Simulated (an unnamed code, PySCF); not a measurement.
# BSi3H9O2: results and run times by method

BSi3H9O2 (SMILES B[SiH](O[SiH3])O[SiH3]) has 15 atoms, and is taken here as neutral and with spin multiplicity 1. A run at the CCSD(T)/def2-SVP level (141 basis functions) took 20 s in the unnamed code, on 4 threads of an Arm Neoverse V1.

Neighbour distances: Si–O 1.66 Å, B–Si 2.01 Å, Si–H 1.49 Å, B–H 1.21 Å. Single points, run with the unnamed code. Hardware for each run: 4 threads of an Arm Neoverse V1.

| Method | Basis | Energy (hartree) | Correlation energy (hartree) | Wall time | Notes |
| --- | --- | --- | --- | --- | --- |
| MP2 | def2-TZVPP (345 functions) | −1047.65259 | −0.93296 | 11 s | 18 frozen orbitals |
| CCSD(T) | def2-SVP (141 functions) | −1047.00494 | −0.83035 | 20 s | 18 frozen orbitals |

No ratio is drawn from the two times, since the runs differ in settings.

Another geometry was used too. Neighbour distances: Si–O 1.62 to 1.64 Å, B–Si 1.95 Å, Si–H 1.46 to 1.47 Å, B–H 1.17 Å. NMR calculation with field gradients, computed with PySCF 2.14.0 (with in-house routines). Settings: pcSseg-1 (168 functions); density fitting; PBE0. Result: mean H shielding 25.41 ppm, HOMO–LUMO gap 5.25 eV.

Neighbour distances: Si–O 1.62 to 1.64 Å, B–Si 1.95 Å, Si–H 1.46 to 1.47 Å, B–H 1.17 Å. Single point, computed with the unnamed code. Settings: def2-SVP (141 functions); no search from other starts. r²SCAN-D4 took 2.2 s on 4 threads of an Arm Neoverse V1. Result: energy −1048.69365 hartree.

The CCSD(T)/def2-SVP run was launched with `dft run input.yaml --threads 4 --pin off --max-ram 7830MiB --events-out events.jsonl --progress --plain --runs-dir runs`.

Times are wall-clock times, each measured once on a shared host, where other jobs can slow it. The unnamed code was a development build of December 2026, and later builds may differ in speed. Unless noted, its times include a search for a lower state from other starts. Results belong to these settings; their convergence is not shown here.
